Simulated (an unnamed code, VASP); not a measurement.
# What r²SCAN cost for LiEu2Tl

The system is a crystal of composition LiEu2Tl. A relaxation of cell and atoms at the r²SCAN level (4 atoms, 10×10×10 k mesh) needed 8.6 min in the unnamed code, on 1 thread of an Arm Neoverse N1.

Starting cell: 4 atoms, space group Fm-3m, edges of 5.607 Å, angles of 60°, 31.16 Å³ per atom. Relaxation of cell and atoms, run with the unnamed code. Further output: populations. Settings: plane waves to 500 eV with PAW; a 10×10×10 k mesh; spin-polarised. r²SCAN took 8.6 min on 1 thread of an Arm Neoverse N1. Result: relaxed volume 31.02 Å³/atom, no gap, net moment 14.10 μB.

The cell is the same as at the start above. Single point with populations and fields on a grid, run with VASP 6.6.1. Settings: plane waves to 750 eV with PAW (Eu, Li_sv, Tl_d); a 4×4×4 k mesh; spin-polarised; PBE with 1 MPI rank on an Intel Xeon Platinum 8375C (Ice Lake). Result: no gap, pressure −0.4 GPa.

The r²SCAN run was launched with `dft run input.yaml --threads 1 --pin off --max-ram 2560MiB --backend cpu --events-out ev --progress --plain --runs-dir out`.

Each time is the wall time of a single run on a host shared with other jobs, which makes it rough. The times of the unnamed code are those of a development build of December 2026. With spin, its times can include a search for a lower state. Some runs may not have reached the lowest state. Results belong to these settings; their convergence is not shown here.
